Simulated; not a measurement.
# What HF and r²SCAN cost for C2H3GaMg

C2H3GaMg (SMILES [CH]1=[CH][Ga+][MgH-]1) has 7 atoms, and is taken here as neutral and with spin multiplicity 1. A run at the r²SCAN-D4/def2-SVP level (93 basis functions) finished in 3.3 s, on 2 threads of an Intel Xeon at 2.5 GHz (Skylake/Cascade Lake). Every run below took under ten seconds.

Neighbour distances include: Mg–Ga 2.74 Å, Ga–C 2.05 Å, Mg–C 2.14 Å, C–C 1.33 Å. Single points, computed with an electronic-structure code. Each run used 2 threads of an Intel Xeon at 2.5 GHz (Skylake/Cascade Lake).

| Method | Basis | Energy (hartree) | HOMO–LUMO gap (eV) | Wall time | Notes |
| --- | --- | --- | --- | --- | --- |
| r²SCAN-D4 | def2-SVP (93 functions) | −2202.41221 | 2.81 | 3.3 s | no search from other starts |
| HF | STO-3G (40 functions) | −2174.40202 | – | 2.5 s |  |

No cost ratio is given, since the runs differ in settings.

The r²SCAN-D4/def2-SVP run was launched with `dft run input.yaml --threads 2 --pin off --max-ram 4350MiB --events-out events.jsonl --progress --plain --runs-dir runs`.

Times are wall-clock times, each measured once on a shared host, where other jobs can slow it. The program was a development build of December 2026, and later builds may differ in speed. Unless noted, its times include a search for a lower state from other starts. Results belong to these settings; their convergence is not shown here.
